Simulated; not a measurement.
What PBE and CCSD(T) cost for CH4O2S

CH4O2S has 8 atoms, and is taken here as neutral and with spin multiplicity 1. A run at the CCSD(T)/def2-TZVPP level (191 basis functions) needed 77 s, on 2 threads of an Arm Neoverse V1. Every run below took under five minutes.

Neighbour distances: C–S 1.63 Å, C–O 1.30 Å, O–H 0.96 to 1.00 Å, C–H 1.09 Å. No bond of normal length joins CH2OS and H2O, which come within 1.64 Å. Single points, run with an electronic-structure code. Each one ran with 2 threads of an Arm Neoverse V1.

Method     Basis                       Energy (hartree)  Correlation energy (hartree)  HOMO–LUMO gap (eV)  Wall time  Notes
LDA        def2-TZVPP (191 functions)  −586.44540        –                             –                   1.2 s
PBE-D4     def2-TZVPP (191 functions)  −588.88510        –                             –                   2.0 s
B97M-V     def2-TZVPP (191 functions)  −589.10386        –                             –                   11 s
r²SCAN-D4  def2-TZVPP (191 functions)  −589.13230        –                             –                   4.4 s
HF         STO-3G (28 functions)       −580.50744        –                             –                   0.10 s
B3LYP-D4   def2-TZVPP (191 functions)  −589.28419        –                             –                   3.0 s
PBE0-D4    def2-TZVPP (191 functions)  −588.91155        –                             5.51                3.0 s
ωB97M-V    def2-TZVPP (191 functions)  −589.16558        –                             –                   9.0 s
B2PLYP     def2-TZVPP (191 functions)  −588.99624        –                             –                   6.0 s      8 frozen orbitals
MP2        def2-QZVPP (361 functions)  −588.46734        −0.90585                      –                   18 s       8 frozen orbitals
RPA@PBE    def2-TZVPP (191 functions)  −588.81046        −1.32158                      –                   5.5 s      8 frozen orbitals
CCSD(T)    def2-TZVPP (191 functions)  −588.44099        −0.89943                      –                   77 s       8 frozen orbitals

With matching settings and hardware, B2PLYP/def2-TZVPP took about 3.0 times as long as PBE-D4/def2-TZVPP, RPA@PBE/def2-TZVPP about 2.8 times and CCSD(T)/def2-TZVPP about 38 times. No ratio to PBE-D4/def2-TZVPP is drawn for MP2/def2-QZVPP, since the runs differ in settings.

The CCSD(T)/def2-TZVPP run was launched with:
    dft run in.yaml --threads 2 --pin off --events-out ev --progress --plain --max-ram 4352MiB

Each time is the wall time of a single run on a host shared with other jobs, which makes it rough. The program was a development build of December 2026, and later builds may differ in speed. Unless noted, its times include a search for a lower state from other starts. The results hold for the settings shown, and need not be converged.
